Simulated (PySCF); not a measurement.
How long does PBE0 take for C4H12Si2?

C4H12Si2 (SMILES C=C(C)[SiH2]C[SiH3]) has 18 atoms, and is taken here as neutral and with spin multiplicity 1. A TDDFT calculation at the PBE0/def2-SVPD level (224 basis functions) finished in 33 s in PySCF, on 1 thread of an Intel Xeon at 2.6 GHz. Every run below took under a minute.

Neighbour distances: Si–C 1.89 to 1.90 Å, C–C 1.33 to 1.50 Å, Si–H 1.46 to 1.47 Å, C–H 1.08 to 1.09 Å. TDDFT calculations with polarisability, computed with PySCF 2.14.0 (with in-house routines). Settings: density fitting. Each run used 1 thread of an Intel Xeon at 2.6 GHz.

Method  Basis                      Lowest singlet excitation (eV)  HOMO–LUMO gap (eV)  Wall time  Notes
KT2     STO-3G (50 functions)      8.12                            6.77                6.4 s      1 singlet and 5 triplets; Tamm–Dancoff; continuum solvent, acetonitrile
PBE0    def2-SVPD (224 functions)  6.68                            7.35                33 s       6 singlets and 2 triplets

No ratio is drawn from the two times, since the runs differ in settings.

Each time is the wall time of a single run on a shared host, where other jobs can slow it. Results belong to these settings; their convergence is not shown here.
